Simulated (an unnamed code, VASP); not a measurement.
# What PBE and HSE06 cost for Si16O31

The system is a supercell of composition Si16O31. A run at the HSE06 level (47 atoms, 1×1×1 k mesh) finished in 5.9 s in the unnamed code, on one NVIDIA H100 GPU and 4 threads of an AMD EPYC 7R13 (Zen 3).

Cell: 47 atoms, edges of 10.098 Å, angles of 119.6°, 119.6° and 90.7°, 15.59 Å³ per atom. Single points with forces, run with the unnamed code. Settings: no spin polarisation. Hardware for each run: one NVIDIA H100 GPU and 4 threads of an AMD EPYC 7R13 (Zen 3).

| Method | Basis | k mesh | Gap (eV) | Largest force (eV/Å) | Wall time |
| --- | --- | --- | --- | --- | --- |
| PBE | PAW (an earlier set), 420 eV | 1×1×1 shifted | 6.04 | 0.081 | 1.8 s |
| r²SCAN | PAW (an earlier set), 500 eV | 1×1×1 | 6.12 | 0.347 | 2.8 s |
| HSE06 | PAW (an earlier set), 420 eV | 1×1×1 | 7.03 | 0.454 | 5.9 s |

No ratio to PBE is drawn for r²SCAN or HSE06, since the runs differ in settings.

The cell is the same as above. Single points with forces, stress and fields on a grid, run with VASP 6.6.1. Settings: a 1×1×1 k mesh; no spin polarisation.

| Method | Basis | Gap (eV) | Pressure (GPa) | Largest force (eV/Å) | Hardware | Notes |
| --- | --- | --- | --- | --- | --- | --- |
| PBE | PAW (O, Si), 520 eV | 5.63 | −0.5 | 0.037 | 1 MPI rank, Intel Xeon Platinum 8259CL (Cascade Lake) |  |
| r²SCAN | PAW (O, Si), 580 eV | 6.14 | −4.9 | 0.332 | 1 MPI rank, Intel Xeon |  |
| HSE06 | PAW (O, Si), 520 eV | 7.07 | −5.1 | 0.435 | 1 MPI rank, AMD EPYC (Zen 5) | PRECFOCK = Fast |

From PBE to HSE06 the gap goes from 5.63 to 7.07 eV.

Another structure of this composition, at the start: 47 atoms, edges of 8.751, 8.751 and 7.136 Å, angles of 89.6°, 89.6° and 89.9°, 11.63 Å³ per atom. Relaxation of the atoms, computed with the unnamed code. Settings: plane waves to 500 eV with PAW (an earlier set); a 1×1×2 k mesh; no spin polarisation. r²SCAN took 50 s on 4 threads of an Intel Xeon Platinum 8559C (Emerald Rapids). Result: gap 6.21 eV.

The r²SCAN (unnamed code, relaxation) run was launched with `dft run input.yaml --threads 4 --pin off --max-ram 10240MiB --backend cpu --events-out ev --progress --plain --runs-dir out`.

Times are wall-clock times, each measured once on a host shared with other jobs, which makes it rough. Other jobs may have used the GPU too. The times of the unnamed code are those of a development build of December 2026. Gaps lie between the cell's highest filled and lowest empty level on the k mesh. The 1×1×1 and 1×1×2 meshes are coarse, and a denser one would cost more. Results belong to these settings; their convergence is not shown here.
